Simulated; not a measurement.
The cost of calculations on CH2AlS2

CH2AlS2 (SMILES S=[CH][AlH][S-]) has 6 atoms, and is taken here with a charge of −1 and with spin multiplicity 1. A run at the CCSD(T)/def2-SVPD level (114 basis functions) finished in 6.9 s, on 2 threads of an Arm Neoverse V1. Every run below took under ten seconds.

Neighbour distances include: Al–S 2.09 Å, C–S 1.64 Å, Al–C 2.02 Å, Al–H 1.61 Å. Single points, computed with an electronic-structure code. Hardware for each run: 2 threads of an Arm Neoverse V1.

Method   Basis                        Energy (hartree)  Correlation energy (hartree)  HOMO–LUMO gap (eV)  Wall time  Notes
PBE0     def2-TZVPD (190 functions)   −1077.80814       –                             2.65                5.7 s      also forces
MP2      def2-TZVPPD (221 functions)  −1076.70986       −0.58581                      –                   5.4 s      16 frozen orbitals
CCSD(T)  def2-SVPD (114 functions)    −1076.28268       −0.54575                      –                   6.9 s      16 frozen orbitals

No ratio to PBE0/def2-TZVPD is drawn for MP2/def2-TZVPPD or CCSD(T)/def2-SVPD, since the runs differ in settings.

The CCSD(T)/def2-SVPD run was launched with:
    dft run input.yaml --threads 2 --pin off --max-ram 4350MiB --events-out events.jsonl --progress --plain --runs-dir runs

Each time is the wall time of a single run on a shared host, where other jobs can slow it. The times of the program are those of a development build of December 2026. Unless noted, its times include a search for a lower state from other starts. Results belong to these settings; their convergence is not shown here.
